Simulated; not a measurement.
# Timings for Mg9Se9: PBE, RPA@PBE and more

Mg9Se9 has 18 atoms, and is taken here as neutral and with spin multiplicity 1. A run at the RPA@PBE/def2-SVP level (450 basis functions) finished in 13 s, on one NVIDIA H100 GPU and 2 threads of an AMD EPYC 7R13 (Zen 3), building on an earlier run. Every run below took under a minute.

Neighbour distances: Se–Se 2.46 Å, Mg–Se 2.52 to 3.09 Å, Mg–Mg 2.83 to 3.36 Å. Single points, computed with an electronic-structure code. Settings: no search from other starts.

| Method | Basis | Energy (hartree) | Correlation energy (hartree) | HOMO–LUMO gap (eV) | Dipole (D) | Wall time | Hardware | Notes |
| --- | --- | --- | --- | --- | --- | --- | --- | --- |
| BLYP-D4 | def2-SVP (450 functions) | −23412.91130 | – | 1.49 | – | 6.0 s | 1 × NVIDIA H100 + 2 threads, AMD EPYC 7R13 (Zen 3) | density fitting; started from an earlier run |
| PBE-D4 | def2-SVP (450 functions) | −23408.21867 | – | 1.54 | 2.72 | 8.0 s | 1 × NVIDIA H100 + 2 threads, AMD EPYC 7R13 (Zen 3) | density fitting; started from an earlier run; also forces |
| r²SCAN-D4 | def2-SVP (450 functions) | −23412.30211 | – | 1.70 | – | 9.0 s | 1 × NVIDIA H100 + 2 threads, AMD EPYC 7R13 (Zen 3) | density fitting; started from an earlier run |
| HF | STO-3G (243 functions) | −23137.40268 | – | 9.19 | – | 27 s | 2 threads, AMD EPYC 7R13 (Zen 3) |  |
| PBE0-D4 | def2-SVP (450 functions) | −23409.09428 | – | 2.83 | – | 14 s | 1 × NVIDIA H100 + 2 threads, AMD EPYC 7R13 (Zen 3) | density fitting; started from an earlier run |
| MP2 | def2-SVP (450 functions) | −23395.34278 | −2.48922 | – | – | 16 s | 1 × NVIDIA H100 + 2 threads, AMD EPYC 7R13 (Zen 3) | 90 frozen orbitals; started from an earlier run |
| RPA@PBE | def2-SVP (450 functions) | −23396.27508 | −3.61728 | – | – | 13 s | 1 × NVIDIA H100 + 2 threads, AMD EPYC 7R13 (Zen 3) | 90 frozen orbitals; started from an earlier run |

No ratio to PBE-D4/def2-SVP is drawn for the higher levels, since the runs differ in settings.

The RPA@PBE/def2-SVP run was launched with `dft run in.yaml --threads 2 --pin off --events-out ev --progress --plain --max-ram 22528MiB --backend cuda --devices 0, --max-vram 18GiB`.

Times are wall-clock times, each measured once on a host shared with other jobs, which makes it rough. Other jobs may have used the GPU too. The times of the program are those of a development build of December 2026. The results hold for the settings shown, and need not be converged.
